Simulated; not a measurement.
How long does r²SCAN take for C2H8KNSn?

C2H8KNSn has 13 atoms, and is taken here as neutral and with spin multiplicity 1. A run at the r²SCAN-D4/def2-SVP level (132 basis functions) took 3.6 s, on 2 threads of an Arm Neoverse V2.

Neighbour distances include: K–Sn 3.20 Å, Sn–N 2.26 Å, K–N 2.69 Å, C–N 1.44 Å. Single points, computed with an electronic-structure code. Each run used 2 threads of an Arm Neoverse V2.

Method     Basis                     Energy (hartree)  Wall time  Notes
r²SCAN-D4  def2-SVP (132 functions)  −949.77965        3.6 s      no search from other starts; core potential
HF         STO-3G (63 functions)     −6689.58585       0.71 s

No cost ratio is given, since the runs differ in settings.

The r²SCAN-D4/def2-SVP run was launched with:
    dft run input.yaml --threads 2 --pin off --max-ram 4350MiB --events-out events.jsonl --progress --plain --runs-dir runs

Times are wall-clock times, each measured once on a host shared with other jobs, which makes it rough. The program was a development build of December 2026, and later builds may differ in speed. Unless noted, its times include a search for a lower state from other starts. Results belong to these settings; their convergence is not shown here.
